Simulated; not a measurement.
# C3H2OSi at 6 levels of theory: results, times and hardware

C3H2OSi (SMILES C=C1C#[Si]O1) has 7 atoms, and is taken here as neutral and with spin multiplicity 1. A run at the CCSD(T)/def2-TZVPP level (194 basis functions) needed 64 s, on 2 threads of an Arm Neoverse V2. Every run below took under five minutes.

Neighbour distances include: Si–O 1.80 Å, Si–C 1.80 Å, C–O 1.42 Å, C–C 1.32 to 1.41 Å. Single points, run with an electronic-structure code. Settings: def2-TZVPP (194 functions). Each run used 2 threads of an Arm Neoverse V2.

| Method | Energy (hartree) | Correlation energy (hartree) | HOMO–LUMO gap (eV) | Wall time | Notes |
| --- | --- | --- | --- | --- | --- |
| PBE-D4 | −479.78163 | – | – | 1.9 s |  |
| r²SCAN-D4 | −480.00810 | – | – | 3.9 s |  |
| B3LYP-D4 | −480.16882 | – | – | 2.5 s |  |
| PBE0-D4 | −479.79856 | – | 3.53 | 2.7 s |  |
| ωB97M-V | −480.06210 | – | – | 9.0 s |  |
| CCSD(T) | −479.30613 | −0.85487 | – | 64 s | 9 frozen orbitals |

With matching settings and hardware, r²SCAN-D4 took about 2.1 times as long as PBE-D4, ωB97M-V about 4.7 times and CCSD(T) about 33 times.

The CCSD(T) run was launched with `dft run in.yaml --threads 2 --pin off --events-out ev --progress --plain --max-ram 4352MiB`.

Each time is the wall time of a single run on a shared host, where other jobs can slow it. The program was a development build of December 2026, and later builds may differ in speed. Unless noted, its times include a search for a lower state from other starts. The results hold for the settings shown, and need not be converged.
